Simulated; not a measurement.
# C7H6N2: results and run times by method

C7H6N2 (SMILES C1=CC2=NC=NC2=CC1) has 15 atoms, and is taken here as neutral and with spin multiplicity 1. A geometry optimisation at the PBE0-D4/def2-TZVP level (315 basis functions) finished in 78 s, on 4 threads of an Arm Neoverse V1. Every run below took under five minutes.

Neighbour distances at the start: C–N 1.32 to 1.40 Å, C–C 1.36 to 1.50 Å, C–H 1.10 to 1.12 Å. Geometry optimisations, computed with an electronic-structure code.
- PBE-D4 (def2-SVP, 156 functions): 4.5 s on 4 threads of an AMD EPYC 9R45 (Zen 5); energy −379.09761 hartree, dipole 4.39 D
- HF (6-31G*, 147 functions): 9.6 s on 4 threads of an AMD EPYC 9R45 (Zen 5); energy −377.43074 hartree, dipole 4.23 D
- PBE0-D4 (def2-TZVP, 315 functions): 78 s on 4 threads of an Arm Neoverse V1; energy −379.52409 hartree, dipole 4.43 D

No ratio to PBE-D4/def2-SVP is drawn for PBE0-D4/def2-TZVP, since the runs differ in hardware and settings.

The PBE0-D4/def2-TZVP run was launched with `dft run input.yaml --threads 4 --pin off --max-ram 10240MiB --backend cpu --events-out ev --progress --plain --runs-dir out`.

Times are wall-clock times, each measured once on a host shared with other jobs, which makes it rough. The program was a development build of December 2026, and later builds may differ in speed. Unless noted, its times include a search for a lower state from other starts. The results hold for the settings shown, and need not be converged.
